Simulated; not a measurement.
The cost of calculations on Si96C96O

The system is a supercell of composition Si96C96O with a charge of −1 per cell. A run at the HSE06 level (193 atoms, 1×1×1 shifted k mesh) took 3.0 min, on one NVIDIA GB200 GPU and 8 threads of an Arm Neoverse V2. Every run below took under five minutes.

Cell: 193 atoms, edges of 12.312, 15.994 and 10.076 Å, angles of 90°, 10.28 Å³ per atom. Single point with forces, populations and analysis of states, run with an electronic-structure code. Settings: plane waves to 420 eV with PAW; a 1×1×1 shifted k mesh; spin-polarised; symmetry off. HSE06 took 3.0 min on one NVIDIA GB200 GPU and 8 threads of an Arm Neoverse V2. Result: gap 0.34 eV, largest force 0.308 eV/Å, net moment 1.00 μB.

At one k point in this cell, the results of HSE06 may be off.

Starting cell: 193 atoms, edges of 12.312, 15.994 and 10.076 Å, angles of 90°, 10.28 Å³ per atom. Its atoms' positions may differ from those above. Relaxation of the atoms, computed with an electronic-structure code. Further output: populations. Settings: plane waves to 420 eV with PAW; a 1×1×1 shifted k mesh; spin-polarised; symmetry off. PBEsol took 27 s on one NVIDIA GB200 GPU and 8 threads of an Arm Neoverse V2. Result: gap 0.10 eV, net moment 0.99 μB.

The HSE06 run was launched with:
    dft run in.yaml --threads 8 --pin off --max-ram 118750MiB --runs-dir r --events-out ev --progress --plain --backend cuda --devices 0, --max-vram 170GiB

Times are wall-clock times, each measured once on a shared host, where other jobs can slow it. Other jobs may have used the GPU too. The program was a development build of December 2026, and later builds may differ in speed. With spin, its times can include a search for a lower state. Gaps lie between the cell's highest filled and lowest empty level on the k mesh. Results belong to these settings; their convergence is not shown here.
